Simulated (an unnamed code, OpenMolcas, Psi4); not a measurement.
Timings for CH2NO: PBE, B3LYP and more

CH2NO (SMILES C=N[O]) has 5 atoms, and is taken here as neutral and with spin multiplicity 2.

Neighbour distances: N–O 1.21 Å, C–N 1.25 Å, C–H 1.08 to 1.09 Å. Single points, run with the unnamed code. Settings: STO-3G (17 functions); unrestricted. Each run used 1 thread of an Arm Neoverse V2.

Method    Energy (hartree)  Correlation energy (hartree)  Wall time  Notes
PBE       −166.74296        –                             1.3 s
SVWN5     −165.57314        –                             0.70 s
r²SCAN    −166.86234        –                             3.3 s
HF        −166.03673        –                             0.10 s
B3LYP     −166.91067        –                             1.4 s
PBE0      −166.75846        –                             1.3 s
ωB97M-V   −166.90991        –                             17 s
B2PLYP    −166.67395        –                             1.8 s      3 frozen orbitals
MP2       −166.16537        −0.12864                      0.12 s     3 frozen orbitals
RPA@PBE   −166.30982        −0.30620                      1.4 s      3 frozen orbitals
CCSD(T)   −166.22206        −0.18534                      0.24 s     3 frozen orbitals
CCSDT     −166.22457        −0.18785                      1.0 s      3 frozen orbitals
CCSDT(Q)  −166.22511        −0.18839                      1.4 s      3 frozen orbitals
CCSDTQ    −166.22508        −0.18835                      75 s       3 frozen orbitals
full CI   −166.22514        –                             58 s       3 frozen orbitals

No ratio to PBE is drawn for the higher levels, because of different settings or searches for a lower state. ⟨S²⟩ of the unrestricted determinant reaches 1.01, against 0.75 for a pure spin state. CCSDTQ lies 3.02 millihartree below CCSD(T). The T1 diagnostic reaches 0.054, so coupled cluster is less dependable here than usual.

The geometry is the same as above. Single points, run with Psi4 1.11. Settings: unrestricted.

Method   Basis                       Energy (hartree)  Dipole (D)  Hardware                                               Notes
VV10     6-311G (45 functions)       −169.42041        2.23        1 thread, Intel Xeon Platinum 8259CL (Cascade Lake)
TPSS-D4  ANO0 (52 functions)         −169.36319        2.13        1 thread, Intel Xeon Platinum 8259CL (Cascade Lake)    DKH3; density fitting with cc-pvdz-jkfit
B3LYP    aug-cc-pVDZ (87 functions)  −169.20588        2.34        1 thread, Intel Xeon Platinum 8488C (Sapphire Rapids)  also forces

No ratio to VV10/6-311G is drawn for TPSS-D4/ANO0 or B3LYP/aug-cc-pVDZ, since the runs differ in hardware or settings.

The geometry is the same as above. Single points, run with OpenMolcas 26.06. Each one ran with 1 thread of an Intel Xeon 6975P-C (Granite Rapids).

Method   Basis                    Energy (hartree)  Dipole (D)  Notes
r²SCAN   STO-3G (17 functions)    −166.86236        1.03        unrestricted; also forces
HF       def2-SVP (52 functions)  −168.10343        2.63        unrestricted; also forces
PBE0     def2-SVP (52 functions)  −168.86477        2.19        unrestricted; also forces
CCSD(T)  6-31G (31 functions)     −168.48891        –           3 frozen orbitals; restricted open-shell

No ratio to r²SCAN/STO-3G is drawn for PBE0/def2-SVP or CCSD(T)/6-31G, since the runs differ in settings. ⟨S²⟩ of the unrestricted determinant reaches 0.96, against 0.75 for a pure spin state.

The B3LYP/aug-cc-pVDZ run was launched with:
    psi4 -i calc.in -o calc.out -n 1

Times are wall-clock times, each measured once on a host shared with other jobs, which makes it rough. The times of the unnamed code are those of a development build of December 2026. Unless noted, its times include a search for a lower state from other starts. The results hold for the settings shown, and need not be converged.
